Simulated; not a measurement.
# FeAl47O72 at 2 levels of theory: results, times and hardware

The system is a supercell of composition FeAl47O72 with a charge of −1 per cell. A run at the HSE06 level (120 atoms, 1×1×1 shifted k mesh) took 38 s, on one NVIDIA GB300 GPU and 8 threads of an Arm Neoverse V2.

Cell: 120 atoms, edges of 9.548, 9.548 and 13.014 Å, angles of 90°, 90° and 120°, 8.56 Å³ per atom. Single point with forces, populations and analysis of states, run with an electronic-structure code. Settings: plane waves to 420 eV with PAW; a 1×1×1 shifted k mesh; no spin polarisation; symmetry off. HSE06 took 38 s on one NVIDIA GB300 GPU and 8 threads of an Arm Neoverse V2. Result: gap 5.49 eV, largest force 0.299 eV/Å.

Starting cell: 120 atoms, edges of 9.548, 9.548 and 13.014 Å, angles of 90°, 90° and 120°, 8.56 Å³ per atom. Its atoms' positions may differ from those above. Relaxation of the atoms, run with an electronic-structure code. Further output: populations. Settings: plane waves to 420 eV with PAW; a 1×1×1 shifted k mesh; no spin polarisation; symmetry off. PBEsol took 8.5 s on one NVIDIA GB300 GPU and 8 threads of an Arm Neoverse V2. Result: gap 1.61 eV.

The HSE06 run was launched with `dft run in.yaml --threads 8 --pin off --max-ram 118750MiB --runs-dir r --events-out ev --progress --plain --backend cuda --devices 0,`.

Times are wall-clock times, each measured once on a host shared with other jobs, which makes it rough. Other jobs may have used the GPU too. The program was a development build of December 2026, and later builds may differ in speed. Gaps lie between the cell's highest filled and lowest empty level on the k mesh. The 1×1×1 mesh is coarse, and a denser one would cost more. The results hold for the settings shown, and need not be converged.
